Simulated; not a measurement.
The cost of calculations on LiBSiH4S

LiBSiH4S (SMILES [Li][SiH2]SB) has 8 atoms, and is taken here as neutral and with spin multiplicity 1. A geometry optimisation at the PBE0-D4/def2-TZVP level (143 basis functions) finished in 52 s, on 2 threads of an Arm Neoverse V2. Every run below took under five minutes.

Neighbour distances at the start include: Si–S 2.27 Å, B–S 1.72 Å, Li–Si 2.47 Å, Si–H 1.48 Å. Geometry optimisations, run with an electronic-structure code.

Method   Basis                      Energy (hartree)  Dipole (D)  Wall time  Hardware
LDA      def2-SVP (79 functions)    −719.26218        4.03        24 s       1 thread, Arm Neoverse V1
PBE-D4   def2-SVP (79 functions)    −721.86099        4.55        83 s       1 thread, Arm Neoverse N1
PBE0-D4  def2-TZVP (143 functions)  −722.20700        4.76        52 s       2 threads, Arm Neoverse V2

No ratio to PBE-D4/def2-SVP is drawn for PBE0-D4/def2-TZVP, since the runs differ in hardware and settings.

The PBE0-D4/def2-TZVP run was launched with:
    dft run in.yaml --threads 2 --pin off --events-out ev --progress --plain --max-ram 4352MiB

Each time is the wall time of a single run on a host shared with other jobs, which makes it rough. The times of the program are those of a development build of December 2026. Unless noted, its times include a search for a lower state from other starts. The results hold for the settings shown, and need not be converged.
